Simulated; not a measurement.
# C5H4N2 at 3 levels of theory: results, times and hardware

C5H4N2 (SMILES N#CC1(C#N)CC1) has 11 atoms, and is taken here as neutral and with spin multiplicity 1. A run at the CCSD(T)/def2-SVP level (118 basis functions) needed 30 s, on 2 threads of an Intel Xeon at 2.5 GHz (Skylake/Cascade Lake). Every run below took under a minute.

Neighbour distances: C–N 1.16 Å, C–C 1.44 to 1.54 Å, C–H 1.09 Å. Single points, computed with an electronic-structure code. Hardware for each run: 2 threads of an Intel Xeon at 2.5 GHz (Skylake/Cascade Lake).

| Method | Basis | Energy (hartree) | Correlation energy (hartree) | Wall time | Notes |
| --- | --- | --- | --- | --- | --- |
| MP2 | def2-TZVPP (273 functions) | −301.78126 | −1.16219 | 21 s | 7 frozen orbitals |
| CCSD(T) | def2-SVP (118 functions) | −301.31337 | −1.03454 | 30 s | 7 frozen orbitals |

No cost ratio is given, since the runs differ in settings.

Another geometry was used too. Neighbour distances: C–N 1.14 Å, C–C 1.43 to 1.52 Å, C–H 1.08 Å. Single point, run with an electronic-structure code. Settings: def2-SVP (118 functions); no search from other starts. r²SCAN-D4 took 4.2 s on 2 threads of an Intel Xeon at 2.5 GHz (Skylake/Cascade Lake). Result: energy −301.96193 hartree, HOMO–LUMO gap 6.78 eV.

The CCSD(T)/def2-SVP run was launched with `dft run input.yaml --threads 2 --pin off --max-ram 5220MiB --events-out events.jsonl --progress --plain --runs-dir runs`.

Times are wall-clock times, each measured once on a host shared with other jobs, which makes it rough. The program was a development build of December 2026, and later builds may differ in speed. Unless noted, its times include a search for a lower state from other starts. The results hold for the settings shown, and need not be converged.
